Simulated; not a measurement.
# CdTl4I6: results and run times by method

The system is a periodic cell of composition CdTl4I6. A run at the PBE0 level (22 atoms, 4×4×2 k mesh) needed 18 min, on 6 threads of an Intel Xeon 6975P-C (Granite Rapids).

Starting cell: 22 atoms, space group P4/mnc, edges of 9.229, 9.229 and 9.605 Å, angles of 90°, 37.19 Å³ per atom. Relaxations of cell and atoms, run with an electronic-structure code. Settings: a 4×4×4 k mesh; no spin polarisation.
- PBE (plane waves to 420 eV with PAW): 49 min on 1 thread of an Intel Xeon at 2.5 GHz (Skylake/Cascade Lake); relaxed volume 40.61 Å³/atom, gap 2.19 eV
- r²SCAN (plane waves to 500 eV with PAW (an earlier set)): 4.7 min on 6 threads of an Intel Xeon 6975P-C (Granite Rapids); relaxed volume 38.55 Å³/atom, gap 2.51 eV

No cost ratio is given, since the runs differ in hardware and settings.

Another cell: 22 atoms, space group P4/mnc, edges of 9.287, 9.287 and 9.834 Å, angles of 90°, 38.55 Å³ per atom. Single point with forces, stress, DOS, Bader charges, populations and fields on a grid, run with an electronic-structure code. Settings: plane waves to 420 eV with PAW (an earlier set); a 4×4×2 k mesh; no spin polarisation. PBE0 took 18 min on 6 threads of an Intel Xeon 6975P-C (Granite Rapids). Result: gap 3.41 eV, pressure 0.2 GPa, largest force 0.072 eV/Å.

The PBE0 run was launched with `dft run input.yaml --threads 6 --pin off --max-ram 14336MiB --backend cpu --events-out ev --progress --plain --runs-dir out`.

Times are wall-clock times, each measured once on a shared host, where other jobs can slow it. The program was a development build of December 2026, and later builds may differ in speed. Gaps are read on the k mesh, which can miss the band edges. The results hold for the settings shown, and need not be converged.
